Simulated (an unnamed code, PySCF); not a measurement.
# The cost of calculations on CH8BFSi2

CH8BFSi2 (SMILES FB([SiH3])C[SiH3]) has 13 atoms, and is taken here as neutral and with spin multiplicity 1. A run at the CCSD(T)/def2-TZVPP level (289 basis functions) took 4.4 min in the unnamed code, on 4 threads of an Arm Neoverse V1.

Neighbour distances include: Si–C 1.89 Å, B–Si 2.04 Å, B–F 1.33 Å, B–C 1.54 Å. Single points, run with the unnamed code. Hardware for each run: 4 threads of an Arm Neoverse V1.

| Method | Basis | Energy (hartree) | Correlation energy (hartree) | HOMO–LUMO gap (eV) | Dipole (D) | Wall time | Notes |
| --- | --- | --- | --- | --- | --- | --- | --- |
| LDA | def2-TZVPP (289 functions) | −743.05833 | – | 4.27 | – | 1.8 s |  |
| revPBE-D4 | def2-TZVPP (289 functions) | −746.57668 | – | 4.45 | – | 2.7 s |  |
| B97M-V | def2-TZVPP (289 functions) | −746.55871 | – | 4.94 | – | 14 s |  |
| r²SCAN-D4 | def2-TZVPP (289 functions) | −746.59052 | – | 4.92 | 1.48 | 7.0 s | also forces |
| HSE06-D4 | def2-TZVPP (289 functions) | −746.28233 | – | 5.82 | – | 4.8 s |  |
| PBE0-D4 | def2-TZVPP (289 functions) | −746.30524 | – | 6.61 | – | 4.4 s |  |
| r²SCANh-D4 | def2-TZVPP (289 functions) | −746.58103 | – | 5.72 | – | 7.0 s |  |
| PBE-QIDH | def2-TZVPP (289 functions) | −746.10638 | – | – | – | 8.0 s | 13 frozen orbitals |
| MP2 | def2-QZVPP (551 functions) | −745.51658 | −0.83514 | – | – | 31 s | 13 frozen orbitals |
| RPA@PBE | def2-TZVPP (289 functions) | −745.95234 | −1.36454 | – | – | 7.0 s | 13 frozen orbitals |
| CCSD(T) | def2-TZVPP (289 functions) | −745.52372 | −0.86767 | – | – | 4.4 min | 13 frozen orbitals |

With matching settings and hardware, PBE-QIDH/def2-TZVPP took about 4.4 times as long as LDA/def2-TZVPP, RPA@PBE/def2-TZVPP about 3.9 times and CCSD(T)/def2-TZVPP about 150 times. No ratio to LDA/def2-TZVPP is drawn for r²SCAN-D4/def2-TZVPP or MP2/def2-QZVPP, since the runs differ in settings.

Another geometry was used too. Neighbour distances include: Si–C 1.89 Å, B–Si 2.04 Å, B–F 1.33 Å, B–C 1.55 Å. Single points with forces, run with PySCF 2.14.0. Settings: cc-pVDZ (118 functions). Hardware for each run: 1 thread of an Intel Xeon at 2.7 GHz.

| Method | Energy (hartree) | Correlation energy (hartree) | HOMO–LUMO gap (eV) | Dipole (D) | Notes |
| --- | --- | --- | --- | --- | --- |
| ωB97X | −746.58958 | – | 11.26 | 1.40 |  |
| MP2 | −745.18263 | −0.61729 | – | – | 13 frozen orbitals |

The CCSD(T)/def2-TZVPP run was launched with `dft run in.yaml --threads 4 --pin off --events-out ev --progress --plain --max-ram 10444MiB`.

Each time is the wall time of a single run on a shared host, where other jobs can slow it. The unnamed code was a development build of December 2026, and later builds may differ in speed. Unless noted, its times include a search for a lower state from other starts. Results belong to these settings; their convergence is not shown here.
